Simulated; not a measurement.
# What HF and r²SCAN cost for C4H11Si

C4H11Si has 16 atoms, and is taken here with a charge of +1 and with spin multiplicity 1. A run at the r²SCAN-D4/def2-SVP level (129 basis functions) took 3.3 s, on 2 threads of an Arm Neoverse V1. Every run below took under ten seconds.

Neighbour distances: C–C 1.49 to 1.56 Å, Si–H 1.46 Å, C–H 1.08 to 1.09 Å. No bond of normal length joins C4H8 and SiH3, which come within 2.43 Å. Single points, run with an electronic-structure code. Each run used 2 threads of an Arm Neoverse V1.

| Method | Basis | Energy (hartree) | Wall time | Notes |
| --- | --- | --- | --- | --- |
| r²SCAN-D4 | def2-SVP (129 functions) | −447.85972 | 3.3 s | no search from other starts |
| HF | STO-3G (40 functions) | −441.36365 | 0.22 s |  |

No ratio is drawn from the two times, since the runs differ in settings.

The r²SCAN-D4/def2-SVP run was launched with `dft run input.yaml --threads 2 --pin off --max-ram 4350MiB --events-out events.jsonl --progress --plain --runs-dir runs`.

Times are wall-clock times, each measured once on a shared host, where other jobs can slow it. The program was a development build of December 2026, and later builds may differ in speed. Unless noted, its times include a search for a lower state from other starts. The results hold for the settings shown, and need not be converged.
